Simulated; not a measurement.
How long does CCSD(T) take for C2H5BSi?

C2H5BSi (SMILES B=C=C[SiH3]) has 9 atoms, and is taken here as neutral and with spin multiplicity 1. A run at the CCSD(T)/def2-TZVPP level (205 basis functions) needed 87 s, on 2 threads of an Intel Xeon at 2.5 GHz. Every run below took under five minutes.

Neighbour distances include: Si–C 1.88 Å, C–C 1.32 Å, B–C 1.36 Å, Si–H 1.48 to 1.49 Å. Single points, run with an electronic-structure code. Settings: def2-TZVPP (205 functions). Hardware for each run: 2 threads of an Intel Xeon at 2.5 GHz.

Method     Energy (hartree)  Correlation energy (hartree)  HOMO–LUMO gap (eV)  Wall time  Notes
PBE-D4     −393.19421        –                             –                   5.5 s
r²SCAN-D4  −393.39816        –                             –                   8.0 s
B3LYP-D4   −393.53934        –                             –                   6.5 s
PBE0-D4    −393.23453        –                             3.36                6.5 s
ωB97M-V    −393.41507        –                             –                   15 s
CCSD(T)    −392.79720        −0.59447                      –                   87 s       8 frozen orbitals

On like hardware and at like settings, r²SCAN-D4 took about 1.5 times as long as PBE-D4, ωB97M-V about 2.7 times and CCSD(T) about 16 times.

Neighbour distances at the start include: Si–C 1.89 Å, C–C 1.32 Å, B–C 1.36 Å, Si–H 1.46 to 1.47 Å. Geometry optimisations, run with an electronic-structure code.

Method     Basis                      Energy (hartree)  Dipole (D)  Wall time  Hardware                                        Notes
PBE        def2-SVP (85 functions)    −392.97285        0.59        61 s       1 thread, Arm Neoverse V2
r²SCAN-D4  def2-SVP (85 functions)    −393.18127        0.50        51 s       2 threads, Intel Xeon 6975P-C (Granite Rapids)  unrestricted
PBE0-D4    def2-TZVP (160 functions)  −393.23349        0.40        3.3 min    2 threads, Intel Xeon at 2.5 GHz

No ratio to PBE/def2-SVP is drawn for r²SCAN-D4/def2-SVP or PBE0-D4/def2-TZVP, since the runs differ in hardware and settings.

The CCSD(T)/def2-TZVPP run was launched with:
    dft run in.yaml --threads 2 --pin off --events-out ev --progress --plain --max-ram 4352MiB

Times are wall-clock times, each measured once on a shared host, where other jobs can slow it. The times of the program are those of a development build of December 2026. Unless noted, its times include a search for a lower state from other starts. Results belong to these settings; their convergence is not shown here.
